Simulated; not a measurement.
# What HF and r²SCAN cost for B3NH7Cl

B3NH7Cl has 12 atoms, and is taken here as neutral and with spin multiplicity 1. A run at the r²SCAN-D4/def2-SVP level (109 basis functions) took 2.5 s, on 2 threads of an Arm Neoverse V1. Every run below took under ten seconds.

Neighbour distances include: B–Cl 1.86 to 1.91 Å, B–N 1.54 to 1.55 Å, B–B 1.76 to 1.80 Å, N–H 1.01 Å. Single points, run with an electronic-structure code. Each run used 2 threads of an Arm Neoverse V1.

| Method | Basis | Energy (hartree) | Wall time | Notes |
| --- | --- | --- | --- | --- |
| r²SCAN-D4 | def2-SVP (109 functions) | −593.39001 | 2.5 s | no search from other starts |
| HF | STO-3G (36 functions) | −585.55163 | 0.16 s |  |

No ratio is drawn from the two times, since the runs differ in settings.

The r²SCAN-D4/def2-SVP run was launched with `dft run input.yaml --threads 2 --pin off --max-ram 4350MiB --events-out events.jsonl --progress --plain --runs-dir runs`.

Each time is the wall time of a single run on a host shared with other jobs, which makes it rough. The program was a development build of December 2026, and later builds may differ in speed. Unless noted, its times include a search for a lower state from other starts. Results belong to these settings; their convergence is not shown here.
